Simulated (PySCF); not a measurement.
# Timings for Nd2O2F2: PBE, M06-L and more

Nd2O2F2 has 6 atoms, and is taken here as neutral and with spin multiplicity 1. A run at the M06-L level (122 basis functions) finished in 14 s in PySCF, on 2 threads of an Arm Neoverse V1, building on an earlier run. Every run below took under a minute.

Neighbour distances: Nd–Nd 3.25 Å, Nd–F 2.09 Å, Nd–O 2.11 Å. Single points with forces, run with PySCF 2.14.0. Settings: Nd lcecp-1-SVP with ECP49, O def2-SVP, F def2-SVP (122 functions); density fitting; 3 f electrons in the core, outside the multiplicity; started from an earlier run. Hardware for each run: 2 threads of an Arm Neoverse V1.

| Method | Energy (hartree) | HOMO–LUMO gap (eV) | Wall time |
| --- | --- | --- | --- |
| BP86 | −418.22666 | 4.04 | 11 s |
| PBE | −417.79605 | 3.84 | 11 s |
| M06-L | −418.03883 | 4.57 | 14 s |
| TPSS | −418.14053 | 4.00 | 14 s |

No ratio to PBE is drawn for M06-L or TPSS, because of a start from an earlier run.

The M06-L run was launched with `OMP_NUM_THREADS=2 python run.py`.

Each time is the wall time of a single run on a host shared with other jobs, which makes it rough. The results hold for the settings shown, and need not be converged.
